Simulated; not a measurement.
# CH3AlClGe: results and run times by method

CH3AlClGe has 7 atoms, and is taken here with a charge of +1 and with spin multiplicity 3, which need not be its ground state. A run at the PBE0/def2-TZVPD level (207 basis functions) finished in 29 s, on 1 thread of an Intel Xeon Platinum 8259CL (Cascade Lake).

Neighbour distances include: Ge–Cl 2.55 Å, Ge–C 1.98 Å, Al–Cl 2.25 Å, Al–C 1.95 Å. Single point, computed with an electronic-structure code. Settings: def2-TZVPD (207 functions); unrestricted. PBE0 took 29 s on 1 thread of an Intel Xeon Platinum 8259CL (Cascade Lake). Result: energy −2818.70862 hartree.

Another geometry was used too. Neighbour distances include: Ge–Cl 2.34 Å, Ge–C 2.07 Å, Al–Cl 2.19 Å, Al–C 2.00 Å. Single point, computed with an electronic-structure code. Settings: def2-SVP (97 functions); unrestricted; no search from other starts. r²SCAN-D4 took 6.3 s on 1 thread of an Intel Xeon Platinum 8259CL (Cascade Lake). Result: energy −2818.65392 hartree.

The PBE0/def2-TZVPD run was launched with `dft run input.yaml --threads 1 --pin off --max-ram 2610MiB --events-out events.jsonl --progress --plain --runs-dir runs`.

Times are wall-clock times, each measured once on a shared host, where other jobs can slow it. The program was a development build of December 2026, and later builds may differ in speed. Unless noted, its times include a search for a lower state from other starts. The results hold for the settings shown, and need not be converged.
